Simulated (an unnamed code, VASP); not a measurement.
The cost of calculations on PtTeSe3

The system is a crystal of composition PtTeSe3. A relaxation of cell and atoms at the r²SCAN+rVV10 level (5 atoms, 6×6×6 k mesh) took 8.9 min in VASP, with 1 MPI rank on an AMD EPYC 9R45 (Zen 5).

Starting cell: 5 atoms, space group Pm-3m, edges of 4.878 Å, angles of 90°, 23.22 Å³ per atom. Relaxation of cell and atoms, run with VASP 6.6.1. Settings: plane waves to 600 eV with PAW (Pt, Se, Te); a 6×6×6 k mesh; no spin polarisation. r²SCAN+rVV10 took 8.9 min with 1 MPI rank on an AMD EPYC 9R45 (Zen 5). Result: relaxed volume 23.75 Å³/atom, no gap.

The time of r²SCAN+rVV10 includes a first step with PBE, which took 31 s.

Starting cell: 5 atoms, space group Pm-3m, edges of 4.961 Å, angles of 90°, 24.42 Å³ per atom. Relaxation of cell and atoms, computed with the unnamed code. Settings: plane waves to 420 eV with PAW; an 8×8×8 k mesh; no spin polarisation; PBE. Result: relaxed volume 24.55 Å³/atom, no gap.

Each step of the r²SCAN+rVV10 run was launched with:
    mpirun -np 1 vasp_std > vasp.out

Times are wall-clock times, each measured once on a host shared with other jobs, which makes it rough. The unnamed code was a development build of December 2026. The results hold for the settings shown, and need not be converged.
